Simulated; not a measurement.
# What PBE and r²SCAN cost for MgAg2Cd

The system is a crystal of composition MgAg2Cd. A relaxation of cell and atoms at the r²SCAN level (4 atoms, 12×12×12 k mesh) needed 99 s, on 1 thread of an Arm Neoverse V1. Every run below took under five minutes.

Starting cell: 4 atoms, space group Fm-3m, edges of 4.699 Å, angles of 60°, 18.35 Å³ per atom. Relaxations of cell and atoms, computed with an electronic-structure code. Settings: a 12×12×12 k mesh; no spin polarisation.
- PBE (plane waves to 420 eV with PAW): 47 s on 1 thread of an Arm Neoverse V2; relaxed volume 18.92 Å³/atom, no gap
- r²SCAN (plane waves to 500 eV with PAW): 99 s on 1 thread of an Arm Neoverse V1; relaxed volume 18.29 Å³/atom, no gap

No ratio is drawn from the two times, since the runs differ in hardware and settings.

The r²SCAN run was launched with `dft run input.yaml --threads 1 --pin off --max-ram 2560MiB --backend cpu --events-out ev --progress --plain --runs-dir out`.

Each time is the wall time of a single run on a host shared with other jobs, which makes it rough. The times of the program are those of a development build of December 2026. The results hold for the settings shown, and need not be converged.
